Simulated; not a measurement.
# What PBE and CCSD(T) cost for CH9BSiSn

CH9BSiSn (SMILES [CH3][SnH2][BH][SiH3]) has 13 atoms, and is taken here as neutral and with spin multiplicity 1. A run at the CCSD(T)/def2-TZVPP level (280 basis functions) took 5.3 min, on 4 threads of an Arm Neoverse V1. Every run below took under ten minutes.

Neighbour distances include: Sn–C 2.15 Å, B–Sn 2.25 Å, B–Si 2.00 Å, Sn–H 1.72 Å. Single points, computed with an electronic-structure code. Settings: core potential. Hardware for each run: 4 threads of an Arm Neoverse V1.

| Method | Basis | Energy (hartree) | Correlation energy (hartree) | HOMO–LUMO gap (eV) | Dipole (D) | Wall time | Notes |
| --- | --- | --- | --- | --- | --- | --- | --- |
| PBE-D4 | def2-TZVPP (280 functions) | −571.86416 | – | 2.65 | 0.34 | 3.2 s | also forces |
| r²SCAN-D4 | def2-TZVPP (280 functions) | −572.13555 | – | 3.14 | 0.34 | 6.0 s | also forces |
| PBE0-D4 | def2-TZVPP (280 functions) | −571.92597 | – | 4.66 | – | 3.8 s |  |
| ωB97M-V | def2-TZVPP (280 functions) | −571.99542 | – | 8.68 | 0.32 | 15 s | also forces |
| ωB97X-V | def2-TZVPP (280 functions) | −572.05109 | – | 9.08 | – | 11 s |  |
| B2PLYP | def2-TZVPP (280 functions) | −571.72080 | – | – | – | 8.0 s | 11 frozen orbitals |
| MP2 | def2-QZVPP (536 functions) | −571.04661 | −0.98427 | – | – | 32 s | 11 frozen orbitals |
| CCSD(T) | def2-TZVPP (280 functions) | −570.87740 | −0.82885 | – | – | 5.3 min | 11 frozen orbitals |

At the same numerical settings on the same kind of machine, r²SCAN-D4/def2-TZVPP took about 1.9 times as long as PBE-D4/def2-TZVPP, and ωB97M-V/def2-TZVPP about 4.7 times. No ratio to PBE-D4/def2-TZVPP is drawn for the other higher levels, since the runs differ in settings.

The CCSD(T)/def2-TZVPP run was launched with `dft run in.yaml --threads 4 --pin off --events-out ev --progress --plain --max-ram 10444MiB`.

Times are wall-clock times, each measured once on a shared host, where other jobs can slow it. The program was a development build of December 2026, and later builds may differ in speed. Unless noted, its times include a search for a lower state from other starts. The results hold for the settings shown, and need not be converged.
